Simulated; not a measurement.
# How long does r²SCAN take for C2H10GeSn?

C2H10GeSn (SMILES [CH3][SnH2][CH2][GeH3]) has 14 atoms, and is taken here as neutral and with spin multiplicity 1. A run at the r²SCAN-D4/def2-SVP level (136 basis functions) needed 11 s, on 2 threads of an Intel Xeon at 2.5 GHz (Skylake/Cascade Lake). Every run below took under a minute.

Neighbour distances include: Sn–C 2.16 to 2.17 Å, Ge–C 1.96 Å, Sn–H 1.68 Å, Ge–H 1.49 Å. Single points, computed with an electronic-structure code. Each run used 2 threads of an Intel Xeon at 2.5 GHz (Skylake/Cascade Lake).
- r²SCAN-D4 (def2-SVP, 136 functions; no search from other starts; core potential): 11 s; energy −2373.19033 hartree
- HF (STO-3G, 65 functions): 5.1 s; energy −8095.74218 hartree

No cost ratio is given, since the runs differ in settings.

The r²SCAN-D4/def2-SVP run was launched with `dft run input.yaml --threads 2 --pin off --max-ram 4350MiB --events-out events.jsonl --progress --plain --runs-dir runs`.

Times are wall-clock times, each measured once on a host shared with other jobs, which makes it rough. The times of the program are those of a development build of December 2026. Unless noted, its times include a search for a lower state from other starts. Results belong to these settings; their convergence is not shown here.
